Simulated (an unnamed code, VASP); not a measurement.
# What PBE and r²SCAN cost for LuCr2Si2

The system is a crystal of composition LuCr2Si2. A run at the r²SCAN level (5 atoms, 9×9×9 k mesh) finished in 10 min in VASP, with 1 MPI rank on an Intel Xeon Platinum 8488C (Sapphire Rapids).

Cell: 5 atoms, space group I4/mmm, edges of 5.950 Å, angles of 142.7°, 142.7° and 53.8°, 15.40 Å³ per atom. Single point with forces, stress and fields on a grid, computed with the unnamed code. Settings: plane waves to 420 eV with PAW; a 10×10×10 k mesh; spin-polarised; PBE. Result: no gap, pressure 2.8 GPa, largest force 0.262 eV/Å.

Another cell: 5 atoms, space group I4/mmm, edges of 3.904, 3.904 and 5.991 Å, angles of 71°, 71° and 90°, 16.21 Å³ per atom. Single point with forces and stress, computed with VASP 6.6.1. Settings: plane waves to 520 eV with PAW (Cr_pv, Lu, Si); a 9×9×9 k mesh; no spin polarisation. r²SCAN took 10 min with 1 MPI rank on an Intel Xeon Platinum 8488C (Sapphire Rapids). Result: no gap, pressure −9.6 GPa, largest force 0.261 eV/Å.

The time of r²SCAN includes a first step with PBE, which took 2.5 min.

Each step of the r²SCAN run was launched with `mpirun -np 1 vasp_std > vasp.out`.

Each time is the wall time of a single run on a shared host, where other jobs can slow it. Some runs may not have reached the lowest state. Results belong to these settings; their convergence is not shown here.
